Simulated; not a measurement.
Cu36C5NH5: results and run times by method

The system is a slab of composition Cu36C5NH5. A run at the r²SCAN level (47 atoms, 4×4×1 k mesh) finished in 10 s, on one NVIDIA H100 GPU and 4 threads of an AMD EPYC 7R13 (Zen 3).

Cell: 47 atoms, edges of 7.658, 7.658 and 22.753 Å, angles of 90°, 90° and 60°. Single points with forces, computed with an electronic-structure code. Settings: a 4×4×1 k mesh; no spin polarisation. Hardware for each run: one NVIDIA H100 GPU and 4 threads of an AMD EPYC 7R13 (Zen 3).

Method  Basis        Gap (eV)  Largest force (eV/Å)  Wall time
PBE     PAW, 420 eV  none      0.286                 13 s
RPBE    PAW, 420 eV  none      0.309                 11 s
r²SCAN  PAW, 500 eV  none      0.288                 10 s

No ratio to PBE is drawn for r²SCAN, since the runs differ in settings.

Times are wall-clock times, each measured once on a shared host, where other jobs can slow it. Other jobs may have used the GPU too. The program was a development build of December 2026, and later builds may differ in speed. Results belong to these settings; their convergence is not shown here.
